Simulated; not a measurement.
# CdPb3: results and run times by method

The system is a crystal of composition CdPb3. A relaxation of cell and atoms at the r²SCAN level (4 atoms, 14×14×14 k mesh) finished in 3.3 min, on 1 thread of a virtual AMD Turin (Zen 5).

Starting cell: 4 atoms, space group I4/mmm, edges of 6.117 Å, angles of 133.8°, 133.8° and 67.4°, 29.29 Å³ per atom. Relaxations of cell and atoms, run with an electronic-structure code. Settings: a 14×14×14 k mesh; no spin polarisation.
- PBE (plane waves to 420 eV with PAW): 6.3 min on 1 thread of an Arm Neoverse V1; relaxed volume 30.11 Å³/atom, no gap
- r²SCAN (plane waves to 500 eV with PAW): 3.3 min on 1 thread of a virtual AMD Turin (Zen 5); relaxed volume 29.16 Å³/atom, no gap

No ratio is drawn from the two times, since the runs differ in hardware and settings.

The r²SCAN run was launched with `dft run input.yaml --threads 1 --pin off --max-ram 3072MiB --backend cpu --events-out ev --progress --plain --runs-dir out`.

Each time is the wall time of a single run on a host shared with other jobs, which makes it rough. The program was a development build of December 2026, and later builds may differ in speed. Results belong to these settings; their convergence is not shown here.
